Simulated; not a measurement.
# C8H7NO at 3 levels of theory: results, times and hardware

C8H7NO (SMILES O=C1Cc2ccccc2N1) has 17 atoms, and is taken here as neutral and with spin multiplicity 1. A geometry optimisation at the PBE0-D4/def2-TZVP level (352 basis functions) needed 53 s, on 4 threads of a virtual AMD Turin (Zen 5).

Neighbour distances at the start include: C–O 1.22 Å, C–N 1.40 Å, C–C 1.39 to 1.54 Å, N–H 1.02 Å. Geometry optimisations, computed with an electronic-structure code.
- LDA (def2-SVP, 175 functions): 22 s on 4 threads of an Arm Neoverse N1; energy −434.96171 hartree, dipole 2.45 D
- HF (6-31G*, 164 functions): 37 s on 4 threads of an Arm Neoverse N1; energy −436.36164 hartree, dipole 3.36 D
- PBE0-D4 (def2-TZVP, 352 functions): 53 s on 4 threads of a virtual AMD Turin (Zen 5); energy −438.74044 hartree, dipole 2.95 D

No ratio to LDA/def2-SVP is drawn for PBE0-D4/def2-TZVP, since the runs differ in hardware and settings.

The PBE0-D4/def2-TZVP run was launched with `dft run input.yaml --threads 4 --pin off --max-ram 10240MiB --backend cpu --events-out ev --progress --plain --runs-dir out`.

Times are wall-clock times, each measured once on a host shared with other jobs, which makes it rough. The times of the program are those of a development build of December 2026. Unless noted, its times include a search for a lower state from other starts. The results hold for the settings shown, and need not be converged.
